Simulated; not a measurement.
# CH5SSi at 2 levels of theory: results, times and hardware

CH5SSi (SMILES [SiH3][CH]S) has 8 atoms, and is taken here as neutral and with spin multiplicity 2. A run at the r²SCAN-D4/def2-SVP level (75 basis functions) took 1.5 s, on 1 thread of an AMD EPYC 9R45 (Zen 5). Every run below took under ten seconds.

Neighbour distances include: C–S 1.72 Å, Si–C 1.85 Å, S–H 1.34 Å, Si–H 1.46 to 1.47 Å. Single points, run with an electronic-structure code. Settings: unrestricted. Each run used 1 thread of an AMD EPYC 9R45 (Zen 5).

| Method | Basis | Energy (hartree) | Wall time | Notes |
| --- | --- | --- | --- | --- |
| r²SCAN-D4 | def2-SVP (75 functions) | −728.41417 | 1.5 s | no search from other starts |
| HF | STO-3G (28 functions) | −719.04445 | 0.12 s |  |

No ratio is drawn from the two times, since the runs differ in settings.

The r²SCAN-D4/def2-SVP run was launched with `dft run input.yaml --threads 1 --pin off --max-ram 2610MiB --events-out events.jsonl --progress --plain --runs-dir runs`.

Times are wall-clock times, each measured once on a host shared with other jobs, which makes it rough. The program was a development build of December 2026, and later builds may differ in speed. Unless noted, its times include a search for a lower state from other starts. The results hold for the settings shown, and need not be converged.
